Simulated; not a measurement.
# How long does HSE06 take for Zr3N4?

The system is a crystal of composition Zr3N4. A run at the HSE06 level (7 atoms, 6×6×6 k mesh) needed 4.4 min, on 4 threads of an Arm Neoverse V1.

Cell: 7 atoms, space group R-3m, edges of 8.684 Å, angles of 22.8°, 12.32 Å³ per atom. Single points with forces, stress and bands on a path, computed with an electronic-structure code. Settings: no spin polarisation. Each run used 4 threads of an Arm Neoverse V1.

| Method | Basis | k mesh | Gap (eV) | Pressure (GPa) | Largest force (eV/Å) | Wall time | Notes |
| --- | --- | --- | --- | --- | --- | --- | --- |
| PBE | PAW, 420 eV | 8×8×8 | 1.10 | 1.9 | 0.171 | 4.7 s |  |
| r²SCAN | PAW, 500 eV | 8×8×8 | 1.40 | 0.0 | 0.002 | 11 s | also fields on a grid |
| HSE06 | PAW, 420 eV | 6×6×6 | 1.92 | −3.1 | 0.228 | 4.4 min |  |
| PBE0 | PAW, 420 eV | 6×6×6 | 2.62 | −3.1 | 0.238 | 4.3 min |  |

No ratio to PBE is drawn for r²SCAN, HSE06 or PBE0, since the runs differ in settings.

Starting cell: 7 atoms, space group R-3m, edges of 8.698 Å, angles of 22.8°, 12.41 Å³ per atom. Relaxations of cell and atoms, computed with an electronic-structure code. Settings: no spin polarisation.

| Method | Basis | k mesh | Relaxed volume (Å³/atom) | Gap (eV) | Wall time | Hardware |
| --- | --- | --- | --- | --- | --- | --- |
| PBE | PAW, 420 eV | 12×12×12 | 12.41 | 1.06 | 28 s | 2 threads, AMD EPYC 9R45 (Zen 5) |
| r²SCAN | PAW, 500 eV | 8×8×8 | 12.32 | 1.40 | 30 s | 4 threads, Arm Neoverse V2 |

No cost ratio is given, since the runs differ in hardware and settings.

The HSE06 run was launched with `dft run input.yaml --threads 4 --pin off --max-ram 5529MiB --backend cpu --events-out ev --progress --plain --runs-dir out`.

Times are wall-clock times, each measured once on a host shared with other jobs, which makes it rough. The times of the program are those of a development build of December 2026. Gaps are read on the k mesh, which can miss the band edges. The results hold for the settings shown, and need not be converged.
